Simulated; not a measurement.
# What PBE and CCSD(T) cost for Ge2Te2

Ge2Te2 has 4 atoms, and is taken here as neutral and with spin multiplicity 3, which need not be its ground state. A run at the CCSD(T)/def2-SVP level (116 basis functions) needed 23 s, on 4 threads of an Arm Neoverse V2, building on an earlier run.

Neighbour distances: Te–Te 3.41 Å, Ge–Te 2.70 Å, Ge–Ge 2.88 Å. Single points, run with an electronic-structure code. Settings: unrestricted; no search from other starts. Hardware for each run: 4 threads of an Arm Neoverse V2.

| Method | Basis | Energy (hartree) | Correlation energy (hartree) | Wall time | Notes |
| --- | --- | --- | --- | --- | --- |
| PBE-D4 | def2-TZVP (196 functions) | −4689.53730 | – | 3.8 s | core potential; started from an earlier run |
| r²SCAN-D4 | def2-TZVP (196 functions) | −4690.34763 | – | 9.5 s | core potential; started from an earlier run |
| HF | STO-3G (90 functions) | −17197.81140 | – | 2.9 s |  |
| HSE06-D4 | def2-TZVP (196 functions) | −4689.66129 | – | 8.5 s | core potential; started from an earlier run |
| PBE0-D4 | def2-TZVP (196 functions) | −4689.66178 | – | 8.5 s | core potential; started from an earlier run |
| ωB97M-V | def2-TZVP (196 functions) | −4689.86002 | – | 27 s | core potential; started from an earlier run |
| MP2 | def2-TZVP (196 functions) | −4686.19101 | −1.37672 | 9.5 s | 26 frozen orbitals; core potential; started from an earlier run |
| CCSD(T) | def2-SVP (116 functions) | −4684.94910 | −0.68530 | 23 s | 26 frozen orbitals; core potential; started from an earlier run |

No ratio to PBE-D4/def2-TZVP is drawn for the higher levels, because of different settings or a start from an earlier run.

The CCSD(T)/def2-SVP run was launched with `dft run in.yaml --threads 4 --pin off --events-out ev --progress --plain --max-ram 4787MiB`.

Times are wall-clock times, each measured once on a shared host, where other jobs can slow it. The times of the program are those of a development build of December 2026. Results belong to these settings; their convergence is not shown here.
